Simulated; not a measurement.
C4H3ClOS: results and run times by method

C4H3ClOS (SMILES Oc1ccc(Cl)s1) has 10 atoms, and is taken here as neutral and with spin multiplicity 1. A run at the CCSD(T)/def2-SVP level (121 basis functions) took 24 s, on 2 threads of an Intel Xeon Platinum 8259CL (Cascade Lake). Every run below took under a minute.

Neighbour distances include: C–Cl 1.72 Å, C–S 1.75 to 1.76 Å, C–O 1.35 Å, C–C 1.38 to 1.43 Å. Single points, computed with an electronic-structure code. Each one ran with 2 threads of an Intel Xeon Platinum 8259CL (Cascade Lake).

Method   Basis                       Energy (hartree)  Correlation energy (hartree)  Wall time  Notes
MP2      def2-TZVPP (281 functions)  −1086.41219       −1.23043                      18 s       15 frozen orbitals
CCSD(T)  def2-SVP (121 functions)    −1085.66843       −1.05058                      24 s       15 frozen orbitals

No ratio is drawn from the two times, since the runs differ in settings.

Another geometry was used too. Neighbour distances include: C–Cl 1.71 Å, C–S 1.74 Å, C–O 1.35 Å, C–C 1.35 to 1.42 Å. Single point, computed with an electronic-structure code. Settings: def2-SVP (121 functions); no search from other starts. r²SCAN-D4 took 3.3 s on 2 threads of an Intel Xeon Platinum 8259CL (Cascade Lake). Result: energy −1087.20152 hartree, HOMO–LUMO gap 4.30 eV.

The CCSD(T)/def2-SVP run was launched with:
    dft run input.yaml --threads 2 --pin off --max-ram 5220MiB --events-out events.jsonl --progress --plain --runs-dir runs

Each time is the wall time of a single run on a shared host, where other jobs can slow it. The program was a development build of December 2026, and later builds may differ in speed. Unless noted, its times include a search for a lower state from other starts. Results belong to these settings; their convergence is not shown here.
